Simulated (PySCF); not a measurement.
# The cost of calculations on RaN2

RaN2 has 3 atoms, and is taken here with a charge of +2 and with spin multiplicity 1. A run at the B3LYP level (68 basis functions) needed 2.8 s in PySCF, on 2 threads of an AMD EPYC 7571, building on an earlier run.

Neighbour distances: Ra–N 3.00 Å, N–N 1.10 Å. Single points with forces, computed with PySCF 2.14.0. Settings: Ra CRENBL with ECP78, N def2-SVP (68 functions); density fitting; started from an earlier run. Hardware for each run: 2 threads of an AMD EPYC 7571.
- BLYP: 3.0 s; energy −132.91814 hartree, HOMO–LUMO gap 7.04 eV
- M06-L: 4.0 s; energy −132.94813 hartree, HOMO–LUMO gap 8.37 eV
- B3LYP: 2.8 s; energy −132.97179 hartree, HOMO–LUMO gap 9.25 eV
- CAM-B3LYP: 3.5 s; energy −132.89167 hartree, HOMO–LUMO gap 12.16 eV

No ratio to BLYP is drawn for M06-L, B3LYP or CAM-B3LYP, because of a start from an earlier run.

The B3LYP run was launched with `OMP_NUM_THREADS=2 python run.py`.

Times are wall-clock times, each measured once on a host shared with other jobs, which makes it rough. The results hold for the settings shown, and need not be converged.
